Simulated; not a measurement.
# The cost of calculations on C6H14Br2HfN4

C6H14Br2HfN4 has 27 atoms, and is taken here as neutral and with spin multiplicity 1. A run at the RPA@PBE/def2-SVP level (306 basis functions) needed 39 s, on 4 threads of an Arm Neoverse V2, building on an earlier run. Every run below took under a minute.

Neighbour distances include: Hf–Br 2.57 Å, Hf–N 2.21 to 2.24 Å, Hf–C 2.64 Å, C–N 1.32 to 1.44 Å. Single points, run with an electronic-structure code. Settings: core potential. Each run used 4 threads of an Arm Neoverse V2.

| Method | Basis | Energy (hartree) | Correlation energy (hartree) | HOMO–LUMO gap (eV) | Dipole (D) | Wall time | Notes |
| --- | --- | --- | --- | --- | --- | --- | --- |
| PBE-D4 | def2-SVP (306 functions) | −5650.41439 | – | 3.11 | – | 9.0 s | no search from other starts; started from an earlier run |
| r²SCAN-D4 | def2-SVP (306 functions) | −5651.47010 | – | 3.48 | – | 18 s | no search from other starts; started from an earlier run |
| B3LYP-D4 | def2-SVPD (429 functions) | −5651.86567 | – | – | 6.56 | 51 s | also forces |
| HSE06-D3(BJ) | def2-SVP (306 functions) | −5650.58423 | – | – | – | 18 s |  |
| PBE0-D4 | def2-SVP (306 functions) | −5650.60182 | – | 5.17 | 6.72 | 21 s | no search from other starts; started from an earlier run; also forces |
| MP2 | def2-SVP (306 functions) | −5646.95842 | −2.18729 | – | – | 22 s | 28 frozen orbitals; no search from other starts; started from an earlier run |
| RPA@PBE | def2-SVP (306 functions) | −5648.00932 | −3.38339 | – | – | 39 s | 28 frozen orbitals; no search from other starts; started from an earlier run |

No ratio to PBE-D4/def2-SVP is drawn for the higher levels, because of different settings or a start from an earlier run.

The RPA@PBE/def2-SVP run was launched with `dft run in.yaml --threads 4 --pin off --events-out ev --progress --plain --max-ram 6963MiB`.

Times are wall-clock times, each measured once on a shared host, where other jobs can slow it. The times of the program are those of a development build of December 2026. Unless noted, its times include a search for a lower state from other starts. Results belong to these settings; their convergence is not shown here.
